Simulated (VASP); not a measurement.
# How long does r²SCAN take for NaB?

The system is a crystal of composition NaB. A relaxation of cell and atoms at the r²SCAN+rVV10 level (2 atoms, 9×9×9 k mesh) finished in 7.7 min in VASP, with 1 MPI rank on an Intel Xeon Platinum 8259CL (Cascade Lake). Every run below took under ten minutes.

Starting cell: 2 atoms, space group Fm-3m, edges of 3.796 Å, angles of 60°, 19.33 Å³ per atom. Relaxations of cell and atoms, run with VASP 6.6.1. Settings: plane waves to 600 eV with PAW (B, Na_pv); a 9×9×9 k mesh; no spin polarisation. Hardware for each run: 1 MPI rank on an Intel Xeon Platinum 8259CL (Cascade Lake).

| Method | Relaxed volume (Å³/atom) | Gap (eV) | Wall time |
| --- | --- | --- | --- |
| LDA | 17.62 | none | 82 s |
| PBE-D4 | 18.95 | none | 66 s |
| r²SCAN+rVV10 | 18.87 | none | 7.7 min |

No ratio to PBE-D4 is drawn for r²SCAN+rVV10, because of possibly different numbers of steps. The cell relaxes to 18.87 Å³ per atom with r²SCAN+rVV10, against 18.95 with PBE-D4. The time of r²SCAN+rVV10 includes a first step with PBE, which took 15 s.

Each step of the r²SCAN+rVV10 run was launched with `mpirun -np 1 vasp_std > vasp.out`.

Each time is the wall time of a single run on a host shared with other jobs, which makes it rough. Results belong to these settings; their convergence is not shown here.
